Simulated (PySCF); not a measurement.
# How long does CAM-B3LYP take for CORa?

CORa has 3 atoms, and is taken here with a charge of +2 and with spin multiplicity 1. A run at the CAM-B3LYP level (68 basis functions) took 1.3 s in PySCF, on 2 threads of an AMD EPYC 7R43 (Zen 3), building on an earlier run. Every run below took under ten seconds.

Neighbour distances: Ra–C 3.13 Å, C–O 1.12 Å. Single points with forces, run with PySCF 2.14.0. Settings: Ra CRENBL with ECP78, C def2-SVP, O def2-SVP (68 functions); density fitting; started from an earlier run. Each run used 2 threads of an AMD EPYC 7R43 (Zen 3).

| Method | Energy (hartree) | HOMO–LUMO gap (eV) | Wall time |
| --- | --- | --- | --- |
| M06-L | −136.73496 | 8.07 | 1.5 s |
| CAM-B3LYP | −136.68236 | 11.77 | 1.3 s |

No ratio is drawn from the two times, because of a start from an earlier run.

The CAM-B3LYP run was launched with `OMP_NUM_THREADS=2 python run.py`.

Times are wall-clock times, each measured once on a shared host, where other jobs can slow it. Results belong to these settings; their convergence is not shown here.
